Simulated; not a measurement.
What PBE and CCSDT(Q) cost for CHAlP

CHAlP has 4 atoms, and is taken here as neutral and with spin multiplicity 6, which need not be its ground state. A run at the CCSDT(Q)/cc-pVDZ level (55 basis functions) took 96 s, on 1 thread of an Intel Xeon at 2.5 GHz. Every run below took under five minutes.

Neighbour distances: Al–P 2.42 Å, C–P 1.74 Å, Al–C 1.87 Å, C–H 1.08 Å. Single points, computed with an electronic-structure code. Settings: cc-pVDZ (55 functions). Hardware for each run: 1 thread of an Intel Xeon at 2.5 GHz.

Method            Energy (hartree)  Correlation energy (hartree)  Wall time  Notes
PBE               −621.86311        –                             4.3 s      unrestricted
B97M-V            −622.06031        –                             20 s       unrestricted
r²SCAN            −622.14199        –                             11 s       unrestricted
HF                −620.90313        –                             2.3 s      unrestricted
B3LYP             −622.23811        –                             5.5 s      unrestricted
PBE0              −621.92537        –                             4.6 s      unrestricted
ωB97M-V           −622.14385        –                             18 s       unrestricted
B2PLYP            −621.90964        –                             7.5 s      11 frozen orbitals; unrestricted
RPA@PBE           −621.29061        −0.40977                      11 s       11 frozen orbitals; unrestricted
SC-NEVPT2(13,11)  −621.11038        –                             22 s       frozen core; restricted open-shell
CCSD(T)           −621.16170        −0.25856                      11 s       11 frozen orbitals; unrestricted
CCSDT(Q)          −621.16377        −0.26064                      96 s       11 frozen orbitals; unrestricted

No ratio to PBE is drawn for the higher levels, because of different settings or searches for a lower state. CCSDT(Q) lies 2.07 millihartree below CCSD(T).

The CCSDT(Q) run was launched with:
    dft run in.yaml --threads 1 --pin off --events-out ev --progress --plain --max-ram 2393MiB

Times are wall-clock times, each measured once on a shared host, where other jobs can slow it. The times of the program are those of a development build of December 2026. Unless noted, its times include a search for a lower state from other starts. The results hold for the settings shown, and need not be converged.
